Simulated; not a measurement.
TiH6O3Cl3: results and run times by method

TiH6O3Cl3 has 13 atoms, and is taken here as neutral and with spin multiplicity 2. A run at the RPA@PBE/def2-TZVP level (285 basis functions) needed 41 s, on 4 threads of an Arm Neoverse N1, building on an earlier run. Every run below took under five minutes.

Neighbour distances: Ti–Cl 2.28 to 2.36 Å, Ti–O 2.22 to 2.24 Å, O–H 0.97 to 0.98 Å. Single points, computed with an electronic-structure code. Settings: unrestricted; no search from other starts. Each run used 4 threads of an Arm Neoverse N1.

Method     Basis                      Energy (hartree)  Correlation energy (hartree)  Dipole (D)  Wall time  Notes
PBE-D4     def2-TZVP (285 functions)  −2458.75351       –                             –           39 s       started from an earlier run
B97M-V     def2-TZVP (285 functions)  −2459.13638       –                             –           3.1 min    started from an earlier run
r²SCAN-D4  def2-TZVP (285 functions)  −2459.55219       –                             4.54        2.1 min    started from an earlier run; also forces
HF         6-31G (105 functions)      −2455.05233       –                             –           7.0 s
B3LYP-D4   6-31G (105 functions)      −2459.47216       –                             –           25 s
PBE0-D4    def2-TZVP (285 functions)  −2458.88429       –                             –           2.8 min    started from an earlier run
PBE-QIDH   def2-TZVP (285 functions)  −2458.46163       –                             –           74 s       23 frozen orbitals; started from an earlier run
MP2        def2-TZVP (285 functions)  −2457.08402       −1.64064                      –           44 s       23 frozen orbitals; started from an earlier run
RPA@PBE    def2-TZVP (285 functions)  −2457.92023       −2.62129                      –           41 s       23 frozen orbitals; started from an earlier run

With matching settings and hardware, B3LYP-D4/6-31G took about 3.6 times as long as HF/6-31G. No ratio to HF/6-31G is drawn for the other higher levels, since the runs differ in settings.

The RPA@PBE/def2-TZVP run was launched with:
    dft run in.yaml --threads 4 --pin off --events-out ev --progress --plain --max-ram 4787MiB

Times are wall-clock times, each measured once on a shared host, where other jobs can slow it. The program was a development build of December 2026, and later builds may differ in speed. Results belong to these settings; their convergence is not shown here.
